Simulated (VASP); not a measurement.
# How long does r²SCAN take for Mg2PO4Cl?

The system is a periodic cell of composition Mg2PO4Cl. A run at the r²SCAN level (32 atoms, 3×3×5 k mesh) took 8.7 min in VASP, on one NVIDIA H100 GPU and 1 MPI rank on an AMD EPYC 7R13 (Zen 3). Every run below took under ten minutes.

Cell: 32 atoms, space group Pna2_1, edges of 11.068, 8.011 and 4.865 Å, angles of 90°, 13.48 Å³ per atom. Single points with forces, stress and field gradients, computed with VASP 6.6.1. Settings: plane waves to 520 eV with PAW (Cl, Mg, O, P); a 3×3×5 k mesh; no spin polarisation. Each run used one NVIDIA H100 GPU and 1 MPI rank on an AMD EPYC 7R13 (Zen 3).

| Method | Gap (eV) | Pressure (GPa) | Largest force (eV/Å) | Wall time |
| --- | --- | --- | --- | --- |
| PBE | 5.05 | −0.3 | 0.065 | 3.0 min |
| r²SCAN | 5.78 | −4.8 | 0.547 | 8.7 min |

No cost ratio is given, since the runs differ in settings. From PBE to r²SCAN the gap goes from 5.05 to 5.78 eV. The time of r²SCAN includes a first step with PBE, which took 2.3 min. A busy host probably lengthened the run of r²SCAN.

Each step of the r²SCAN run was launched with `mpirun -np 1 vasp_std > vasp.out`.

Each time is the wall time of a single run on a shared host, where other jobs can slow it. Other jobs may have used the GPU too. Gaps are read on the k mesh, which can miss the band edges. Results belong to these settings; their convergence is not shown here.
